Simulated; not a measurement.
# Cd6S6 at 2 levels of theory: results, times and hardware

Cd6S6 has 12 atoms, and is taken here with a charge of −1 and with spin multiplicity 2. A run at the PBE0-D4/def2-TZVP level (462 basis functions) took 6.0 s, on one NVIDIA H100 GPU and 2 threads of an AMD EPYC 7R13 (Zen 3), building on an earlier run.

Neighbour distances: Cd–Cd 3.25 Å, Cd–S 2.49 to 2.69 Å. Single points, computed with an electronic-structure code. Settings: def2-TZVP (462 functions); unrestricted; no search from other starts; density fitting; core potential; started from an earlier run. Each one ran with one NVIDIA H100 GPU and 2 threads of an AMD EPYC 7R13 (Zen 3).

| Method | Energy (hartree) | Wall time |
| --- | --- | --- |
| PBE-D4 | −3395.40428 | 4.5 s |
| PBE0-D4 | −3395.52384 | 6.0 s |

No ratio is drawn from the two times, because of a start from an earlier run.

The PBE0-D4 run was launched with `dft run in.yaml --threads 2 --pin off --events-out ev --progress --plain --max-ram 32768MiB --backend cuda --devices 0, --max-vram 18GiB`.

Times are wall-clock times, each measured once on a shared host, where other jobs can slow it. Other jobs may have used the GPU too. The times of the program are those of a development build of December 2026. Results belong to these settings; their convergence is not shown here.
